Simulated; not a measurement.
What LDA and CCSD(T) cost for C4H2F2Sn

C4H2F2Sn (SMILES C#[C][Sn]([F])([F])[C]#C) has 9 atoms, and is taken here as neutral and with spin multiplicity 1. A run at the CCSD(T)/def2-TZVPP level (264 basis functions) needed 2.7 min, on 4 threads of an AMD EPYC 9R45 (Zen 5). Every run below took under five minutes.

Neighbour distances: Sn–F 1.90 Å, Sn–C 2.04 Å, C–C 1.20 Å, C–H 1.07 Å. Single points, computed with an electronic-structure code. Settings: core potential. Each one ran with 4 threads of an AMD EPYC 9R45 (Zen 5).

Method      Basis                       Energy (hartree)  Correlation energy (hartree)  HOMO–LUMO gap (eV)  Dipole (D)  Wall time  Notes
LDA         def2-TZVPP (264 functions)  −564.65318        –                             5.44                –           0.70 s
revPBE-D4   def2-TZVPP (264 functions)  −567.64049        –                             5.57                –           1.0 s
B97M-V      def2-TZVPP (264 functions)  −567.62318        –                             5.93                –           3.8 s
r²SCAN-D4   def2-TZVPP (264 functions)  −567.59358        –                             5.98                3.89        2.4 s      also forces
HSE06-D4    def2-TZVPP (264 functions)  −567.29216        –                             6.86                –           1.7 s
PBE0-D4     def2-TZVPP (264 functions)  −567.31067        –                             7.64                –           1.7 s
r²SCAN0-D4  def2-TZVPP (264 functions)  −567.51316        –                             7.93                –           2.3 s
PBE-QIDH    def2-TZVPP (264 functions)  −567.06366        –                             –                   –           3.2 s      10 frozen orbitals
MP2         def2-QZVPP (484 functions)  −566.67708        −1.70391                      –                   –           11 s       10 frozen orbitals
RPA@PBE     def2-TZVPP (264 functions)  −566.96482        −2.09828                      –                   –           3.0 s      10 frozen orbitals
CCSD(T)     def2-TZVPP (264 functions)  −566.41919        −1.46506                      –                   –           2.7 min    10 frozen orbitals

At the same numerical settings on the same kind of machine, PBE-QIDH/def2-TZVPP took about 3.2 times as long as revPBE-D4/def2-TZVPP, RPA@PBE/def2-TZVPP about 3.0 times and CCSD(T)/def2-TZVPP about 160 times. No ratio to revPBE-D4/def2-TZVPP is drawn for r²SCAN-D4/def2-TZVPP or MP2/def2-QZVPP, since the runs differ in settings.

The CCSD(T)/def2-TZVPP run was launched with:
    dft run in.yaml --threads 4 --pin off --events-out ev --progress --plain --max-ram 11315MiB

Times are wall-clock times, each measured once on a host shared with other jobs, which makes it rough. The times of the program are those of a development build of December 2026. Unless noted, its times include a search for a lower state from other starts. The results hold for the settings shown, and need not be converged.
